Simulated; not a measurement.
# As2Te4 at 5 levels of theory: results, times and hardware

As2Te4 has 6 atoms, and is taken here with a charge of −1 and with spin multiplicity 2. A run at the MP2/def2-SVPD level (216 basis functions) needed 35 s, on 4 threads of an Arm Neoverse V1, building on an earlier run. Every run below took under a minute.

Neighbour distances: Te–Te 3.36 Å, As–Te 2.47 to 2.81 Å. Single points, computed with an electronic-structure code. Settings: unrestricted; no search from other starts. Hardware for each run: 4 threads of an Arm Neoverse V1.
- PBE-D4 (def2-SVPD, 216 functions; core potential; started from an earlier run): 11 s; energy −5542.86513 hartree
- r²SCAN-D4 (def2-TZVPD, 344 functions; core potential; started from an earlier run): 37 s; energy −5544.51706 hartree
- HF (STO-3G, 144 functions): 15 s; energy −30607.23972 hartree
- PBE0-D4 (def2-SVPD, 216 functions; core potential; started from an earlier run): 21 s; energy −5543.03790 hartree
- MP2 (def2-SVPD, 216 functions; 34 frozen orbitals; core potential; started from an earlier run): 35 s; energy −5536.97994 hartree, correlation energy −0.97258 hartree

No ratio to PBE-D4/def2-SVPD is drawn for r²SCAN-D4/def2-TZVPD, PBE0-D4/def2-SVPD or MP2/def2-SVPD, because of different settings or a start from an earlier run.

The MP2/def2-SVPD run was launched with `dft run in.yaml --threads 4 --pin off --events-out ev --progress --plain --max-ram 6963MiB`.

Times are wall-clock times, each measured once on a host shared with other jobs, which makes it rough. The program was a development build of December 2026, and later builds may differ in speed. The results hold for the settings shown, and need not be converged.
